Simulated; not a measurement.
# How long does r²SCAN take for YAlSb2?

The system is a crystal of composition YAlSb2. A relaxation of cell and atoms at the r²SCAN level (4 atoms, 6×6×4 k mesh) took 46 s, on 2 threads of a virtual AMD Turin (Zen 5). Every run below took under five minutes.

Starting cell: 4 atoms, space group P-4m2, edges of 4.598, 4.598 and 6.749 Å, angles of 90°, 35.67 Å³ per atom. Relaxation of cell and atoms, run with an electronic-structure code. Settings: plane waves to 500 eV with PAW; a 6×6×4 k mesh; no spin polarisation. r²SCAN took 46 s on 2 threads of a virtual AMD Turin (Zen 5). Result: relaxed volume 35.37 Å³/atom, gap 0.56 eV.

Starting cell: 4 atoms, space group P-4m2, edges of 4.520, 4.520 and 6.786 Å, angles of 90°, 34.66 Å³ per atom. Relaxation of cell and atoms, run with an electronic-structure code. Settings: plane waves to 420 eV with PAW; an 8×8×6 k mesh; no spin polarisation. PBEsol took 2.3 min on 2 threads of an AMD EPYC (Zen 3). Result: relaxed volume 34.51 Å³/atom, gap 0.16 eV.

The r²SCAN run was launched with `dft run input.yaml --threads 2 --pin off --max-ram 5120MiB --backend cpu --events-out ev --progress --plain --runs-dir out`.

Each time is the wall time of a single run on a shared host, where other jobs can slow it. The times of the program are those of a development build of December 2026. Gaps are read on the k mesh, which can miss the band edges. Results belong to these settings; their convergence is not shown here.
